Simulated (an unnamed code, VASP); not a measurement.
# The cost of calculations on RhAg3S3

The system is a crystal of composition RhAg3S3. A relaxation of cell and atoms at the r²SCAN+rVV10 level (7 atoms, 4×4×4 k mesh) needed 14 min in VASP, with 1 MPI rank on an Intel Xeon.

Starting cell: 7 atoms, space group Pm-3m, edges of 5.077 Å, angles of 90°, 18.69 Å³ per atom. Relaxation of cell and atoms, run with VASP 6.6.1. Settings: plane waves to 550 eV with PAW (Ag, Rh_pv, S); a 4×4×4 k mesh; no spin polarisation. r²SCAN+rVV10 took 14 min with 1 MPI rank on an Intel Xeon. Result: relaxed volume 19.06 Å³/atom, no gap.

The time of r²SCAN+rVV10 includes a first relaxation with PBE, which took 2.7 min.

Starting cell: 7 atoms, space group Pm-3m, edges of 5.280 Å, angles of 90°, 21.03 Å³ per atom. Relaxation of cell and atoms, run with the unnamed code. Settings: plane waves to 420 eV with PAW; a 4×4×4 k mesh; no spin polarisation; PBEsol. Result: relaxed volume 18.69 Å³/atom, no gap.

Each step of the r²SCAN+rVV10 run was launched with `mpirun -np 1 vasp_std > vasp.out`.

Each time is the wall time of a single run on a shared host, where other jobs can slow it. The unnamed code was a development build of December 2026. Results belong to these settings; their convergence is not shown here.
